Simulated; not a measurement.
# NaAlH2 at 14 levels of theory: results, times and hardware

NaAlH2 has 4 atoms, and is taken here with a charge of +1 and with spin multiplicity 2. A run at the CCSD(T)/def2-QZVPP level (188 basis functions) needed 5.5 s, on 4 threads of an AMD EPYC 9B45 (Zen 5). Every run below took under a minute.

Neighbour distances: Na–Al 2.90 Å, Al–H 1.62 Å. Single points, computed with an electronic-structure code.

| Method | Basis | Energy (hartree) | Correlation energy (hartree) | Wall time | Hardware | Notes |
| --- | --- | --- | --- | --- | --- | --- |
| PBE | cc-pVDZ (46 functions) | −405.37894 | – | 1.8 s | 1 thread, Arm Neoverse V2 | unrestricted |
| B97M-V | cc-pVDZ (46 functions) | −405.54417 | – | 8.5 s | 1 thread, Arm Neoverse V2 | unrestricted |
| r²SCAN | cc-pVDZ (46 functions) | −405.58254 | – | 4.2 s | 1 thread, Arm Neoverse V2 | unrestricted; also forces |
| HF | cc-pVDZ (46 functions) | −404.69430 | – | 0.33 s | 1 thread, Arm Neoverse V2 | unrestricted |
| B3LYP | cc-pVDZ (46 functions) | −405.67708 | – | 1.9 s | 1 thread, Arm Neoverse V2 | unrestricted |
| BHLYP | cc-pVDZ (46 functions) | −405.63511 | – | 2.1 s | 1 thread, Arm Neoverse V2 | unrestricted |
| PBE0 | cc-pVDZ (46 functions) | −405.42241 | – | 2.4 s | 1 thread, Arm Neoverse V2 | unrestricted; also forces |
| B2PLYP | cc-pVDZ (46 functions) | −405.39979 | – | 2.4 s | 1 thread, Arm Neoverse V2 | 10 frozen orbitals; unrestricted |
| MP2 | cc-pVDZ (46 functions) | −404.75211 | −0.05781 | 0.33 s | 1 thread, Arm Neoverse V2 | 6 frozen orbitals; unrestricted |
| RPA@PBE | cc-pVDZ (46 functions) | −404.83160 | −0.15096 | 2.2 s | 1 thread, Arm Neoverse V2 | 10 frozen orbitals; unrestricted |
| SC-NEVPT2(3,4) | cc-pVDZ (46 functions) | −405.34018 | – | 1.3 s | 1 thread, Arm Neoverse V2 | frozen core; restricted open-shell; density fitting; scalar-relativistic |
| CCSD(T) | cc-pVDZ (46 functions) | −404.77248 | −0.07818 | 2.3 s | 1 thread, Arm Neoverse V2 | 10 frozen orbitals; unrestricted; also forces |
| CCSD(T) | def2-TZVPP (102 functions) | −404.79114 | −0.08957 | 8.5 s | 1 × NVIDIA H100 + 2 threads, AMD EPYC 7R13 (Zen 3) | 10 frozen orbitals; unrestricted |
| CCSD(T) | def2-QZVPP (188 functions) | −404.80937 | −0.09314 | 5.5 s | 4 threads, AMD EPYC 9B45 (Zen 5) | 10 frozen orbitals; unrestricted |
| CCSDT(Q) | cc-pVDZ (46 functions) | −404.77305 | −0.07875 | 7.0 s | 1 thread, Arm Neoverse V2 | 10 frozen orbitals; unrestricted |
| full CI | cc-pVDZ (46 functions) | −404.77304 | – | 12 s | 1 thread, Arm Neoverse V2 | 10 frozen orbitals; restricted open-shell |

No ratio to PBE/cc-pVDZ is drawn for the higher levels, because of different hardware or settings or searches for a lower state. CCSDT(Q)/cc-pVDZ lies 0.57 millihartree below CCSD(T)/cc-pVDZ. A busy host probably lengthened the run of CCSD(T)/def2-TZVPP.

The CCSD(T)/def2-QZVPP run was launched with `dft run in.yaml --threads 4 --pin off --events-out ev --progress --plain --max-ram 9574MiB`.

Each time is the wall time of a single run on a host shared with other jobs, which makes it rough. Other jobs may have used the GPU too. The times of the program are those of a development build of December 2026. Unless noted, its times include a search for a lower state from other starts. Results belong to these settings; their convergence is not shown here.
